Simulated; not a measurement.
What PBE0 and B3LYP cost for CH8BNS

CH8BNS has 12 atoms, and is taken here as neutral and with spin multiplicity 1. A geometry optimisation at the B3LYP-D4/6-31G* level (80 basis functions) finished in 78 s, on 2 threads of an Arm Neoverse V1.

Neighbour distances at the start include: B–N 1.40 Å, B–C 1.58 Å, S–H 1.35 to 1.38 Å, N–H 1.01 Å. No bond of normal length joins CH6BN and H2S, which come within 1.86 Å. Geometry optimisation, run with an electronic-structure code. Settings: 6-31G* (80 functions). B3LYP-D4 took 78 s on 2 threads of an Arm Neoverse V1. Result: energy −520.76450 hartree, dipole 3.11 D.

Neighbour distances at the start include: B–N 1.39 Å, B–C 1.58 Å, S–H 1.35 to 1.38 Å, N–H 1.01 Å. No bond of normal length joins CH6BN and H2S, which come within 1.86 Å. Geometry optimisation, run with an electronic-structure code. Settings: 6-31G* (80 functions). PBE0-D4 took 1.7 min on 1 thread of an Intel Xeon 6975P-C (Granite Rapids). Result: energy −520.43621 hartree, dipole 2.01 D.

The B3LYP-D4 run was launched with:
    dft run input.yaml --threads 2 --pin off --max-ram 3072MiB --backend cpu --events-out ev --progress --plain --runs-dir out

Each time is the wall time of a single run on a shared host, where other jobs can slow it. The program was a development build of December 2026, and later builds may differ in speed. Unless noted, its times include a search for a lower state from other starts. The results hold for the settings shown, and need not be converged.
